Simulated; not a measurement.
# What PBE and CCSD(T) cost for CH9NSn

CH9NSn has 12 atoms, and is taken here as neutral and with spin multiplicity 1. A run at the CCSD(T)/def2-TZVPP level (238 basis functions) finished in 95 s, on 4 threads of a virtual AMD Turin. Every run below took under five minutes.

Neighbour distances: Sn–N 2.04 Å, Sn–H 1.70 to 1.72 Å, N–H 1.01 Å, C–H 1.09 Å. No bond of normal length joins SnNH5 and CH4, which come within 2.73 Å. The geometry need not be a minimum. Single points, computed with an electronic-structure code. Settings: core potential. Each one ran with 4 threads of a virtual AMD Turin.

| Method | Basis | Energy (hartree) | Correlation energy (hartree) | HOMO–LUMO gap (eV) | Wall time | Notes |
| --- | --- | --- | --- | --- | --- | --- |
| LDA | def2-TZVPP (238 functions) | −311.34534 | – | – | 1.1 s |  |
| PBE-D4 | def2-TZVPP (238 functions) | −312.45085 | – | – | 1.6 s |  |
| B97M-V | def2-TZVPP (238 functions) | −312.59072 | – | – | 5.5 s |  |
| r²SCAN-D4 | def2-TZVPP (238 functions) | −312.61091 | – | – | 2.1 s |  |
| B3LYP-D4 | def2-TZVPP (238 functions) | −312.69054 | – | – | 2.0 s |  |
| PBE0-D4 | def2-TZVPP (238 functions) | −312.47878 | – | 7.05 | 2.0 s |  |
| ωB97M-V | def2-TZVPP (238 functions) | −312.47032 | – | – | 4.9 s |  |
| B2PLYP | def2-TZVPP (238 functions) | −312.28976 | – | – | 3.6 s | 6 frozen orbitals |
| MP2 | def2-QZVPP (466 functions) | −311.93808 | −1.00367 | – | 15 s | 6 frozen orbitals |
| RPA@PBE | def2-TZVPP (238 functions) | −312.12296 | −1.23876 | – | 4.6 s | 6 frozen orbitals |
| CCSD(T) | def2-TZVPP (238 functions) | −311.75284 | −0.82573 | – | 95 s | 6 frozen orbitals |

With matching settings and hardware, B2PLYP/def2-TZVPP took about 2.3 times as long as PBE-D4/def2-TZVPP, RPA@PBE/def2-TZVPP about 2.9 times and CCSD(T)/def2-TZVPP about 61 times. No ratio to PBE-D4/def2-TZVPP is drawn for MP2/def2-QZVPP, since the runs differ in settings.

The CCSD(T)/def2-TZVPP run was launched with `dft run in.yaml --threads 4 --pin off --events-out ev --progress --plain --max-ram 9574MiB`.

Times are wall-clock times, each measured once on a host shared with other jobs, which makes it rough. The times of the program are those of a development build of December 2026. Unless noted, its times include a search for a lower state from other starts. The results hold for the settings shown, and need not be converged.
